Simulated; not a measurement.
# InGe127 at 2 levels of theory: results, times and hardware

The system is a supercell of composition InGe127 with a charge of −2 per cell. A run at the r²SCAN level (128 atoms, 1×1×1 shifted k mesh) took 31 s, on one NVIDIA GB200 GPU and 8 threads of an Arm Neoverse V2.

Cell: 128 atoms, edges of 16.053 Å, angles of 60°, 22.85 Å³ per atom. Single point with forces, populations and analysis of states, run with an electronic-structure code. Settings: plane waves to 500 eV with PAW; a 1×1×1 shifted k mesh; spin-polarised; symmetry off. r²SCAN took 31 s on one NVIDIA GB200 GPU and 8 threads of an Arm Neoverse V2. Result: gap 0.05 eV, largest force 0.066 eV/Å, net moment 0.82 μB.

Starting cell: 128 atoms, edges of 16.053 Å, angles of 60°, 22.85 Å³ per atom. Its atoms' positions may differ from those above. Relaxation of the atoms, computed with an electronic-structure code. Further output: populations. Settings: plane waves to 420 eV with PAW; a 1×1×1 shifted k mesh; spin-polarised; symmetry off. PBEsol took 16 s on one NVIDIA GB200 GPU and 8 threads of an Arm Neoverse V2. Result: no gap.

The r²SCAN run was launched with `dft run in.yaml --threads 8 --pin off --max-ram 118750MiB --runs-dir r --events-out ev --progress --plain --backend cuda --devices 0, --max-vram 170GiB`.

Times are wall-clock times, each measured once on a shared host, where other jobs can slow it. Other jobs may have used the GPU too. The program was a development build of December 2026, and later builds may differ in speed. With spin, its times can include a search for a lower state. Gaps lie between the cell's highest filled and lowest empty level on the k mesh. The 1×1×1 mesh is coarse, and a denser one would cost more. Some runs may not have reached the lowest state. The results hold for the settings shown, and need not be converged.
